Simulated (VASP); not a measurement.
# What PBEsol and r²SCAN cost for Al9N8

The system is a supercell of composition Al9N8 with a charge of +3 per cell. A run at the r²SCAN level (17 atoms, 2×2×2 shifted k mesh) needed 3.5 min in VASP, with 1 MPI rank on an Intel Xeon Platinum 8488C (Sapphire Rapids).

Cell: 17 atoms, edges of 6.228, 5.393 and 4.984 Å, angles of 90°, 9.85 Å³ per atom. Single points with forces and stress, computed with VASP 6.6.1. Settings: plane waves to 520 eV with PAW (Al, N); no spin polarisation. Each one ran with 1 MPI rank on an Intel Xeon Platinum 8488C (Sapphire Rapids).

| Method | k mesh | Largest force (eV/Å) | Wall time |
| --- | --- | --- | --- |
| PBEsol | 3×3×3 | 28.294 | 2.4 min |
| r²SCAN | 2×2×2 shifted | 28.682 | 3.5 min |

No cost ratio is given, since the runs differ in settings. The forces show that the atoms are well away from equilibrium. The time of r²SCAN includes a first step with PBE, which took 52 s. A busy host probably lengthened the runs of PBEsol and r²SCAN.

Each step of the r²SCAN run was launched with `mpirun -np 1 vasp_std > vasp.out`.

Times are wall-clock times, each measured once on a host shared with other jobs, which makes it rough. The results hold for the settings shown, and need not be converged.
